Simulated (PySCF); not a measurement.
# The cost of calculations on C7H10NS

C7H10NS (SMILES CSc1cccc([NH3+])c1) has 19 atoms, and is taken here with a charge of +1 and with spin multiplicity 1. An NMR calculation at the PBE0/pcSseg-1 level (210 basis functions) finished in 37 s in PySCF, on 1 thread of an Arm Neoverse V2. Every run below took under a minute.

Neighbour distances include: C–S 1.75 to 1.81 Å, C–N 1.49 Å, C–C 1.38 to 1.40 Å, N–H 1.03 Å. NMR calculation with field gradients and fields on a grid, run with PySCF 2.14.0 (with in-house routines). Settings: pcSseg-1 (210 functions); density fitting. PBE0 took 37 s on 1 thread of an Arm Neoverse V2. Result: mean C shielding 69.4 ppm, mean H shielding 25.94 ppm, HOMO–LUMO gap 5.06 eV.

Another geometry was used too. Neighbour distances include: C–S 1.74 to 1.80 Å, C–N 1.48 Å, C–C 1.38 to 1.41 Å, N–H 1.03 Å. Single point, computed with PySCF 2.14.0 (with in-house routines). Settings: def2-TZVP (345 functions); density fitting; continuum solvent, ethanol. ωB97X-D3(BJ) took 45 s on 1 thread of an Arm Neoverse V2. Result: energy −725.86799 hartree, HOMO–LUMO gap 9.71 eV.

Times are wall-clock times, each measured once on a host shared with other jobs, which makes it rough. The results hold for the settings shown, and need not be converged.
